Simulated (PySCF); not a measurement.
What M06-L and ωB97X cost for YbN2H4

YbN2H4 has 7 atoms, and is taken here with a charge of +1 and with spin multiplicity 1. A run at the ωB97X level (81 basis functions) finished in 4.2 s in PySCF, on 2 threads of an Arm Neoverse V2, building on an earlier run. Every run below took under ten seconds.

Neighbour distances: Yb–N 2.03 Å, N–H 1.02 Å. Single points with forces, run with PySCF 2.14.0. Settings: Yb lcecp-1-SVP with ECP59, N def2-SVP, H def2-SVP (81 functions); density fitting; 13 f electrons in the core, outside the multiplicity; started from an earlier run. Hardware for each run: 2 threads of an Arm Neoverse V2.

Method  Energy (hartree)  HOMO–LUMO gap (eV)  Wall time
M06-L   −151.05897        3.82                5.6 s
ωB97X   −151.02802        9.19                4.2 s

No cost ratio is given, because of a start from an earlier run.

The ωB97X run was launched with:
    OMP_NUM_THREADS=2 python run.py

Each time is the wall time of a single run on a shared host, where other jobs can slow it. Results belong to these settings; their convergence is not shown here.
